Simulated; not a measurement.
# The cost of calculations on C4H8Sn

C4H8Sn has 13 atoms, and is taken here as neutral and with spin multiplicity 1. A run at the CCSD(T)/def2-SVP level (122 basis functions) finished in 10 s, on 2 threads of an Intel Xeon 6975P-C (Granite Rapids). Every run below took under a minute.

Neighbour distances: Sn–C 2.19 to 2.22 Å, C–C 1.34 to 1.52 Å, C–H 1.10 to 1.11 Å. Single points, run with an electronic-structure code. Settings: core potential. Hardware for each run: 2 threads of an Intel Xeon 6975P-C (Granite Rapids).
- MP2 (def2-TZVPP, 286 functions; 8 frozen orbitals): 8.1 s; energy −370.47721 hartree, correlation energy −0.99254 hartree
- CCSD(T) (def2-SVP, 122 functions; 8 frozen orbitals): 10 s; energy −370.04523 hartree, correlation energy −0.74039 hartree

No cost ratio is given, since the runs differ in settings.

Another geometry was used too. Neighbour distances: Sn–C 2.24 to 2.28 Å, C–C 1.33 to 1.53 Å, C–H 1.08 to 1.10 Å. Single point, computed with an electronic-structure code. Settings: def2-SVP (122 functions); no search from other starts; core potential. r²SCAN-D4 took 1.4 s on 2 threads of an Intel Xeon 6975P-C (Granite Rapids). Result: energy −371.33629 hartree, HOMO–LUMO gap 2.05 eV.

The CCSD(T)/def2-SVP run was launched with `dft run input.yaml --threads 2 --pin off --max-ram 5220MiB --events-out events.jsonl --progress --plain --runs-dir runs`.

Times are wall-clock times, each measured once on a shared host, where other jobs can slow it. The program was a development build of December 2026, and later builds may differ in speed. Unless noted, its times include a search for a lower state from other starts. Results belong to these settings; their convergence is not shown here.
